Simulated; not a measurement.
# How long does r²SCAN take for C2H2SiZn2?

C2H2SiZn2 has 7 atoms, and is taken here as neutral and with spin multiplicity 1. A run at the r²SCAN-D4/def2-SVP level (118 basis functions) needed 3.0 s, on 2 threads of an Arm Neoverse V2. Every run below took under ten seconds.

Neighbour distances include: Zn–Zn 2.67 Å, Zn–C 2.30 Å, Si–C 1.83 Å, C–C 1.23 Å. Single points, computed with an electronic-structure code. Each run used 2 threads of an Arm Neoverse V2.

| Method | Basis | Energy (hartree) | Wall time | Notes |
| --- | --- | --- | --- | --- |
| r²SCAN-D4 | def2-SVP (118 functions) | −3924.76730 | 3.0 s | no search from other starts |
| HF | STO-3G (57 functions) | −3875.88768 | 4.8 s |  |

No ratio is drawn from the two times, since the runs differ in settings.

The r²SCAN-D4/def2-SVP run was launched with `dft run input.yaml --threads 2 --pin off --max-ram 4350MiB --events-out events.jsonl --progress --plain --runs-dir runs`.

Times are wall-clock times, each measured once on a host shared with other jobs, which makes it rough. The times of the program are those of a development build of December 2026. Unless noted, its times include a search for a lower state from other starts. Results belong to these settings; their convergence is not shown here.
